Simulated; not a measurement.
# The cost of calculations on SiH4SeF2

SiH4SeF2 has 8 atoms, and is taken here as neutral and with spin multiplicity 1. A run at the CCSD(T)/def2-TZVPP level (208 basis functions) finished in 53 s, on 4 threads of an Intel Xeon Platinum 8488C (Sapphire Rapids). Every run below took under a minute.

Neighbour distances: Si–Se 2.56 Å, Si–F 1.59 to 1.61 Å, Se–H 1.47 Å, Si–H 1.47 to 1.77 Å. The geometry comes from a search for a transition state. Single points, run with an electronic-structure code. Each run used 4 threads of an Intel Xeon Platinum 8488C (Sapphire Rapids).

| Method | Basis | Energy (hartree) | Correlation energy (hartree) | HOMO–LUMO gap (eV) | Wall time | Notes |
| --- | --- | --- | --- | --- | --- | --- |
| BLYP-D4 | def2-TZVPP (208 functions) | −2893.31706 | – | – | 1.1 s |  |
| PBE-D4 | def2-TZVPP (208 functions) | −2892.59622 | – | – | 1.1 s |  |
| B97M-V | def2-TZVPP (208 functions) | −2892.70730 | – | – | 3.7 s |  |
| r²SCAN-D4 | def2-TZVPP (208 functions) | −2893.17945 | – | – | 1.9 s |  |
| HF | STO-3G (41 functions) | −2857.39828 | – | – | 0.15 s |  |
| B3LYP-D4 | def2-TZVPP (208 functions) | −2893.36100 | – | – | 1.6 s |  |
| PBE0-D4 | def2-TZVPP (208 functions) | −2892.69779 | – | 6.65 | 1.8 s |  |
| ωB97M-V | def2-TZVPP (208 functions) | −2893.07401 | – | – | 3.8 s |  |
| PBE-QIDH | def2-TZVPP (208 functions) | −2892.26896 | – | – | 3.1 s | 16 frozen orbitals |
| MP2 | def2-QZVPP (393 functions) | −2891.49076 | −1.30868 | – | 11 s | 16 frozen orbitals |
| RPA@PBE | def2-TZVPP (208 functions) | −2891.51081 | −1.46345 | – | 2.5 s | 16 frozen orbitals |
| CCSD(T) | def2-TZVPP (208 functions) | −2891.11029 | −0.99520 | – | 53 s | 16 frozen orbitals |

On like hardware and at like settings, PBE-QIDH/def2-TZVPP took about 2.7 times as long as PBE-D4/def2-TZVPP, RPA@PBE/def2-TZVPP about 2.2 times and CCSD(T)/def2-TZVPP about 46 times. No ratio to PBE-D4/def2-TZVPP is drawn for MP2/def2-QZVPP, since the runs differ in settings.

The CCSD(T)/def2-TZVPP run was launched with `dft run in.yaml --threads 4 --pin off --events-out ev --progress --plain --max-ram 9574MiB`.

Each time is the wall time of a single run on a host shared with other jobs, which makes it rough. The times of the program are those of a development build of December 2026. Unless noted, its times include a search for a lower state from other starts. The results hold for the settings shown, and need not be converged.
